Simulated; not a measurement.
# CF2S: results and run times by method

CF2S (SMILES FC#SF) has 4 atoms, and is taken here as neutral and with spin multiplicity 1. A run at the CCSD(T)/def2-TZVPP level (135 basis functions) needed 24 s, on 1 thread of an Intel Xeon Platinum 8375C (Ice Lake). Every run below took under a minute.

Neighbour distances: S–F 1.71 Å, C–S 1.58 Å, C–F 1.29 Å. Single points, run with an electronic-structure code. Each one ran with 1 thread of an Intel Xeon Platinum 8375C (Ice Lake).

| Method | Basis | Energy (hartree) | Correlation energy (hartree) | HOMO–LUMO gap (eV) | Dipole (D) | Wall time | Notes |
| --- | --- | --- | --- | --- | --- | --- | --- |
| PBE0 | def2-TZVPD (163 functions) | −635.62367 | – | 5.96 | 0.94 | 3.9 s | also forces |
| CCSD(T) | def2-TZVPP (135 functions) | −635.13813 | −0.88004 | – | – | 24 s | 8 frozen orbitals |

No ratio is drawn from the two times, since the runs differ in settings.

Another geometry was used too. Neighbour distances: S–F 1.75 Å, C–S 1.55 Å, C–F 1.30 Å. Single point, computed with an electronic-structure code. Settings: def2-SVP (60 functions); no search from other starts. r²SCAN-D4 took 1.4 s on 1 thread of an Intel Xeon Platinum 8375C (Ice Lake). Result: energy −635.42406 hartree.

The CCSD(T)/def2-TZVPP run was launched with `dft run input.yaml --threads 1 --pin off --max-ram 2610MiB --events-out events.jsonl --progress --plain --runs-dir runs`.

Times are wall-clock times, each measured once on a shared host, where other jobs can slow it. The program was a development build of December 2026, and later builds may differ in speed. Unless noted, its times include a search for a lower state from other starts. The results hold for the settings shown, and need not be converged.
